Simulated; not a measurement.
How long does CCSD(T) take for CH5BN2?

CH5BN2 (SMILES N=CBN) has 9 atoms, and is taken here as neutral and with spin multiplicity 1. A run at the CCSD(T)/def2-TZVPP level (194 basis functions) needed 63 s, on 2 threads of an Arm Neoverse V1.

Neighbour distances include: C–N 1.27 Å, B–N 1.39 Å, B–C 1.57 Å, N–H 1.01 to 1.02 Å. Single points, computed with an electronic-structure code. Hardware for each run: 2 threads of an Arm Neoverse V1.

Method      Basis                       Energy (hartree)  Correlation energy (hartree)  HOMO–LUMO gap (eV)  Dipole (D)  Wall time  Notes
LDA         def2-TZVPP (194 functions)  −173.99199        –                             3.25                –           1.2 s
BLYP-D4     def2-TZVPP (194 functions)  −175.50523        –                             3.52                –           2.2 s
B97M-V      def2-TZVPP (194 functions)  −175.54741        –                             4.23                –           9.0 s
r²SCAN-D4   def2-TZVPP (194 functions)  −175.45052        –                             3.94                3.48        4.8 s      also forces
HSE06-D4    def2-TZVPP (194 functions)  −175.33452        –                             5.22                –           2.7 s
PBE0-D4     def2-TZVPP (194 functions)  −175.34464        –                             6.01                –           2.7 s
r²SCANh-D4  def2-TZVPP (194 functions)  −175.44154        –                             4.89                –           4.5 s
B2PLYP      def2-TZVPP (194 functions)  −175.40918        –                             –                   –           5.5 s      4 frozen orbitals
MP2         def2-QZVPP (378 functions)  −175.18189        −0.71962                      –                   –           20 s       4 frozen orbitals
RPA@PBE     def2-TZVPP (194 functions)  −175.51719        −1.10264                      –                   –           5.0 s      4 frozen orbitals
CCSD(T)     def2-TZVPP (194 functions)  −175.18776        −0.73385                      –                   –           63 s       4 frozen orbitals

On like hardware and at like settings, B2PLYP/def2-TZVPP took about 4.6 times as long as LDA/def2-TZVPP, RPA@PBE/def2-TZVPP about 4.1 times and CCSD(T)/def2-TZVPP about 53 times. No ratio to LDA/def2-TZVPP is drawn for r²SCAN-D4/def2-TZVPP or MP2/def2-QZVPP, since the runs differ in settings.

The CCSD(T)/def2-TZVPP run was launched with:
    dft run in.yaml --threads 2 --pin off --events-out ev --progress --plain --max-ram 4352MiB

Each time is the wall time of a single run on a host shared with other jobs, which makes it rough. The times of the program are those of a development build of December 2026. Unless noted, its times include a search for a lower state from other starts. The results hold for the settings shown, and need not be converged.
